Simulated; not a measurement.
# Ba8Zr5Sn3O24 at 2 levels of theory: results, times and hardware

The system is a periodic cell of composition Ba8Zr5Sn3O24. A run at the HSE06 level (40 atoms, 1×1×1 shifted k mesh) finished in 1.8 min, on 7 threads of an Arm Neoverse V2. Every run below took under five minutes.

Cell: 40 atoms, edges of 8.313 Å, angles of 90°, 14.36 Å³ per atom. Single point with forces, populations and analysis of states, computed with an electronic-structure code. Settings: plane waves to 420 eV with PAW; a 1×1×1 shifted k mesh; no spin polarisation; symmetry off. HSE06 took 1.8 min on 7 threads of an Arm Neoverse V2. Result: gap 6.06 eV, largest force 0.187 eV/Å.

Starting cell: 40 atoms, edges of 8.317 Å, angles of 90°, 14.38 Å³ per atom. Relaxation of the atoms and part of the cell, run with an electronic-structure code. Further output: populations. Settings: plane waves to 420 eV with PAW; a 1×1×1 shifted k mesh; no spin polarisation; symmetry off. PBEsol took 51 s on 7 threads of an Arm Neoverse V2. Result: relaxed volume 14.36 Å³/atom, gap 4.30 eV.

The HSE06 run was launched with `dft run in.yaml --threads 7 --pin off --max-ram 13300MiB --runs-dir r --events-out ev --progress --plain`.

Each time is the wall time of a single run on a shared host, where other jobs can slow it. The times of the program are those of a development build of December 2026. Gaps are read on the k mesh, which can miss the band edges. The 1×1×1 mesh is coarse, and a denser one would cost more. Results belong to these settings; their convergence is not shown here.
